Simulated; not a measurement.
# How long does CCSD(T) take for CH3NSe?

CH3NSe (SMILES C#N.[SeH2]) has 6 atoms, and is taken here as neutral and with spin multiplicity 1. A run at the CCSD(T)/def2-TZVPPD level (182 basis functions) took 39 s, on 2 threads of an Intel Xeon Platinum 8559C (Emerald Rapids). Every run below took under a minute.

Neighbour distances: C–N 1.14 Å, Se–H 1.47 Å, C–H 1.07 Å. No bond of normal length joins CHN and H2Se, which come within 2.43 Å. Single points, computed with an electronic-structure code. Each run used 2 threads of an Intel Xeon Platinum 8559C (Emerald Rapids).

| Method | Basis | Energy (hartree) | Correlation energy (hartree) | Wall time | Notes |
| --- | --- | --- | --- | --- | --- |
| PBE-D4 | def2-TZVPPD (182 functions) | −2495.73715 | – | 1.6 s |  |
| revPBE-D4 | def2-TZVPPD (182 functions) | −2496.00104 | – | 1.6 s |  |
| B97M-V | def2-TZVPPD (182 functions) | −2495.76626 | – | 4.8 s |  |
| r²SCAN-D4 | def2-TZVPPD (182 functions) | −2496.14436 | – | 3.0 s |  |
| HF | STO-3G (31 functions) | −2466.36852 | – | 0.10 s |  |
| B3LYP-D4 | def2-TZVPPD (182 functions) | −2496.26118 | – | 2.4 s |  |
| HSE06-D4 | def2-TZVPPD (182 functions) | −2495.81174 | – | 2.0 s |  |
| ωB97M-V | def2-TZVPPD (182 functions) | −2496.04187 | – | 5.5 s |  |
| B2PLYP | def2-TZVPPD (182 functions) | −2495.76552 | – | 4.2 s | 11 frozen orbitals |
| MP2 | def2-QZVPPD (323 functions) | −2494.92892 | −0.95943 | 12 s | 11 frozen orbitals |
| CCSD(T) | def2-TZVPPD (182 functions) | −2494.59933 | −0.68074 | 39 s | 11 frozen orbitals |

At the same numerical settings on the same kind of machine, ωB97M-V/def2-TZVPPD took about 3.4 times as long as PBE-D4/def2-TZVPPD, B2PLYP/def2-TZVPPD about 2.6 times and CCSD(T)/def2-TZVPPD about 24 times. No ratio to PBE-D4/def2-TZVPPD is drawn for MP2/def2-QZVPPD, since the runs differ in settings.

The CCSD(T)/def2-TZVPPD run was launched with `dft run in.yaml --threads 2 --pin off --events-out ev --progress --plain --max-ram 5222MiB`.

Times are wall-clock times, each measured once on a host shared with other jobs, which makes it rough. The program was a development build of December 2026, and later builds may differ in speed. Unless noted, its times include a search for a lower state from other starts. The results hold for the settings shown, and need not be converged.
